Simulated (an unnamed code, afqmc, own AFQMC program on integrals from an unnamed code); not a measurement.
# What PBE cost for GeSiH2

GeSiH2 has 4 atoms, and is taken here as neutral and with spin multiplicity 3, which need not be its ground state.

Neighbour distances: Ge–Si 2.15 Å, Ge–H 1.54 to 1.75 Å, Si–H 1.69 Å. Single points, computed with the unnamed code. Settings: unrestricted.

| Method | Basis | Energy (hartree) | Correlation energy (hartree) | Wall time | Hardware | Notes |
| --- | --- | --- | --- | --- | --- | --- |
| PBE | cc-pVTZ (105 functions) | −2367.12498 | – | 2.5 s | 1 × NVIDIA H100 + 2 threads, AMD EPYC 7R13 (Zen 3) |  |
| r²SCAN | cc-pVTZ (105 functions) | −2367.55031 | – | 3.5 s | 1 × NVIDIA H100 + 2 threads, AMD EPYC 7R13 (Zen 3) |  |
| HF | cc-pVDZ (55 functions) | −2365.27525 | – | 2.6 s | 1 thread, AMD EPYC 7R13 (Zen 3) |  |
| B3LYP | cc-pVTZ (105 functions) | −2367.65267 | – | 4.1 s | 1 × NVIDIA H100 + 2 threads, AMD EPYC 7R13 (Zen 3) |  |
| PBE0 | cc-pVTZ (105 functions) | −2367.20174 | – | 2.9 s | 1 × NVIDIA H100 + 2 threads, AMD EPYC 7R13 (Zen 3) |  |
| ωB97M-V | cc-pVTZ (105 functions) | −2367.44029 | – | 3.7 s | 1 × NVIDIA H100 + 2 threads, AMD EPYC 7R13 (Zen 3) |  |
| B2PLYP | cc-pVTZ (105 functions) | −2367.04362 | – | 3.2 s | 1 × NVIDIA H100 + 2 threads, AMD EPYC 7R13 (Zen 3) | 19 frozen orbitals |
| RPA@PBE | cc-pVTZ (105 functions) | −2365.71976 | −0.40195 | 3.5 s | 1 × NVIDIA H100 + 2 threads, AMD EPYC 7R13 (Zen 3) | 19 frozen orbitals |

No ratio to PBE/cc-pVTZ is drawn for the higher levels, because of searches for a lower state. A busy host probably lengthened several of these runs.

The geometry is the same as above. Single point, computed with afqmc (an in-house AFQMC program). Settings: cc-pVDZ (55 functions); unrestricted; 10 correlated electrons; integrals made beforehand. AFQMC/HF (phaseless, with the HF trial state; statistical error 1.80 millihartree) result: energy −2365.47254 hartree.

The AFQMC/HF/cc-pVDZ run was launched with `afqmc ham --method phaseless --trial hf --walkers 120 --populations 1 --least-time 40 --time-step 0.005 --steps-per-block 20 --equilibration-blocks 112 --max-blocks 600 --target-error 0.00114 --factor-cut 1e-05 --start spin_pure --seed 3756 --taylor-order 6`.

Each time is the wall time of a single run on a host shared with other jobs, which makes it rough. Other jobs may have used the GPU too. The times of the unnamed code are those of a development build of December 2026. Unless noted, its times include a search for a lower state from other starts. The results hold for the settings shown, and need not be converged.
